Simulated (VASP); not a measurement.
# HoSb at 3 levels of theory: results, times and hardware

The system is a crystal of composition HoSb. A run at the r²SCAN level (2 atoms, 8×8×8 k mesh) finished in 23 min in VASP, with 1 MPI rank on an AMD EPYC (Zen 5).

Cell: 2 atoms, space group F-43m, edges of 4.962 Å, angles of 60°, 43.19 Å³ per atom. Single points with populations, computed with VASP 6.6.1. Settings: plane waves to 600 eV with PAW (Ho, Sb); an 11×11×11 k mesh; spin-polarised. Hardware for each run: 1 MPI rank on an Intel Xeon (Emerald Rapids).

| Method | Gap (eV) | Pressure (GPa) | Net moment (μB) | Wall time |
| --- | --- | --- | --- | --- |
| LDA | none | −2.4 | 4.00 | 4.3 min |
| PBE | none | 0.4 | 4.00 | 5.1 min |

No ratio is drawn from the two times, because of possibly different states.

Another cell: 2 atoms, space group F-43m, edges of 4.955 Å, angles of 60°, 43.00 Å³ per atom. Single point with populations and fields on a grid, run with VASP 6.6.1. Settings: plane waves to 800 eV with PAW (Ho, Sb); an 8×8×8 k mesh; spin-polarised. r²SCAN took 23 min with 1 MPI rank on an AMD EPYC (Zen 5). Result: no gap, pressure 0.1 GPa, net moment 4.00 μB.

The time of r²SCAN includes a first step with PBE, which took 6.2 min.

Each step of the r²SCAN run was launched with `mpirun -np 1 vasp_std > vasp.out`.

Times are wall-clock times, each measured once on a shared host, where other jobs can slow it. Some runs may not have reached the lowest state. The results hold for the settings shown, and need not be converged.
